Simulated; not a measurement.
# The cost of calculations on C2H2NO

C2H2NO (SMILES [NH-]C#CO) has 6 atoms, and is taken here with a charge of −1 and with spin multiplicity 1. A geometry optimisation at the PBE0-D4/def2-mTZVP level (87 basis functions) needed 27 s, on 1 thread of an Arm Neoverse V1. Every run below took under a minute.

Neighbour distances at the start include: C–O 1.42 Å, C–N 1.29 Å, C–C 1.25 Å, O–H 0.96 Å. Geometry optimisations, run with an electronic-structure code.
- PBE (def2-SVP, 66 functions): 13 s on 1 thread of an Arm Neoverse V2; energy −206.89673 hartree
- PBE0-D4 (def2-mTZVP, 87 functions): 27 s on 1 thread of an Arm Neoverse V1; energy −207.13207 hartree

No cost ratio is given, since the runs differ in hardware and settings.

The PBE0-D4/def2-mTZVP run was launched with `dft run input.yaml --threads 1 --pin off --max-ram 2048MiB --backend cpu --events-out ev --progress --plain --runs-dir out`.

Each time is the wall time of a single run on a host shared with other jobs, which makes it rough. The times of the program are those of a development build of December 2026. Unless noted, its times include a search for a lower state from other starts. The results hold for the settings shown, and need not be converged.
